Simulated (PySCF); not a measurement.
What LDA and PBE0 cost for C6H7F3

C6H7F3 (SMILES C=C(C=CF)CC(F)F) has 16 atoms, and is taken here as neutral and with spin multiplicity 1. An NMR calculation at the PBE0/pcSseg-1 level (188 basis functions) needed 23 s in PySCF, on 1 thread of an Arm Neoverse V1. Every run below took under a minute.

Neighbour distances: C–F 1.34 to 1.36 Å, C–C 1.33 to 1.52 Å, C–H 1.08 to 1.10 Å. NMR calculations, computed with PySCF 2.14.0 (with in-house routines). Settings: pcSseg-1 (188 functions); density fitting. Each run used 1 thread of an Arm Neoverse V1.

Method  Mean C shielding (ppm)  Mean H shielding (ppm)  HOMO–LUMO gap (eV)  Wall time
LDA     58.2                    26.09                   3.92                40 s
PBE0    67.4                    26.64                   5.93                23 s

No cost ratio is given, since the runs differ in settings.

Each time is the wall time of a single run on a host shared with other jobs, which makes it rough. The results hold for the settings shown, and need not be converged.
